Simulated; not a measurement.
# RbBePO4: results and run times by method

The system is a periodic cell of composition RbBePO4. A run at the r²SCAN level (28 atoms, 3×3×5 k mesh) finished in 1.7 min, on 1 thread of an Intel Xeon Platinum 8375C (Ice Lake). Every run below took under five minutes.

Cell: 28 atoms, space group Pna2_1, edges of 8.650, 8.739 and 5.062 Å, angles of 90°, 13.67 Å³ per atom. Single points with forces, stress, populations and field gradients, computed with an electronic-structure code. Settings: a 3×3×5 k mesh; no spin polarisation. Each one ran with 1 thread of an Intel Xeon Platinum 8375C (Ice Lake).

| Method | Basis | Gap (eV) | Pressure (GPa) | Largest force (eV/Å) | Wall time |
| --- | --- | --- | --- | --- | --- |
| PBE | PAW, 420 eV | 5.28 | 0.8 | 0.198 | 56 s |
| r²SCAN | PAW, 500 eV | 5.87 | −3.4 | 0.447 | 1.7 min |

No cost ratio is given, since the runs differ in settings.

The r²SCAN run was launched with `dft run input.yaml --threads 1 --pin off --max-ram 2560MiB --backend cpu --events-out ev --progress --plain --runs-dir out`.

Each time is the wall time of a single run on a host shared with other jobs, which makes it rough. The times of the program are those of a development build of December 2026. Gaps are read on the k mesh, which can miss the band edges. The results hold for the settings shown, and need not be converged.
